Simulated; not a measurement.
# Cu6O4: results and run times by method

Cu6O4 has 10 atoms, and is taken here as neutral and with spin multiplicity 1. A run at the PBE0-D4/def2-SVP level (242 basis functions) took 61 s, on 4 threads of an Arm Neoverse V1. Every run below took under five minutes.

Neighbour distances: Cu–Cu 2.48 to 2.50 Å, Cu–O 1.92 to 1.93 Å. Single points, run with an electronic-structure code. Settings: def2-SVP (242 functions); no search from other starts. Hardware for each run: 4 threads of an Arm Neoverse V1.
- PBE-D4 (started from an earlier run): 34 s; energy −10140.86122 hartree
- r²SCAN-D4 (started from an earlier run): 77 s; energy −10142.42887 hartree
- PBE0-D4: 61 s; energy −10140.76064 hartree, HOMO–LUMO gap 1.35 eV

No ratio to PBE-D4 is drawn for r²SCAN-D4 or PBE0-D4, because of different settings or a start from an earlier run.

The PBE0-D4 run was launched with `dft run in.yaml --threads 4 --pin off --events-out ev --progress --plain --max-ram 6963MiB`.

Each time is the wall time of a single run on a host shared with other jobs, which makes it rough. The program was a development build of December 2026, and later builds may differ in speed. Results belong to these settings; their convergence is not shown here.
